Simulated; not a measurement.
# What PBE and HSE06 cost for W18S37

The system is a supercell of composition W18S37 with a charge of −2 per cell. A run at the HSE06 level (55 atoms, 1×1×1 shifted k mesh) took 16 s, on one NVIDIA H100 GPU and 2 threads of an AMD EPYC 7R13 (Zen 3), building on an earlier run. Every run below took under a minute.

Cell: 55 atoms, edges of 9.381, 9.381 and 12.165 Å, angles of 90°, 90° and 120°, 16.86 Å³ per atom. Single points with forces, run with an electronic-structure code. Settings: a 1×1×1 shifted k mesh; no spin polarisation. Each run used one NVIDIA H100 GPU and 2 threads of an AMD EPYC 7R13 (Zen 3).
- LDA (plane waves to 420 eV with PAW (an earlier set)): 2.9 s; gap 0.57 eV, largest force 0.483 eV/Å
- PBE (plane waves to 550 eV with PAW (an earlier set)): 3.5 s; gap 0.61 eV, largest force 0.035 eV/Å
- r²SCAN (plane waves to 500 eV with PAW (an earlier set)): 2.8 s; gap 0.68 eV, largest force 0.347 eV/Å
- HSE06 (plane waves to 420 eV with PAW (an earlier set); started from an earlier run; also populations and analysis of states): 16 s; largest force 0.543 eV/Å

No ratio to PBE is drawn for r²SCAN or HSE06, since the runs differ in settings. At one k point in this cell, the results of HSE06 may be off.

Times are wall-clock times, each measured once on a host shared with other jobs, which makes it rough. Other jobs may have used the GPU too. The program was a development build of December 2026, and later builds may differ in speed. Gaps lie between the cell's highest filled and lowest empty level on the k mesh. The 1×1×1 mesh is coarse, and a denser one would cost more. The results hold for the settings shown, and need not be converged.
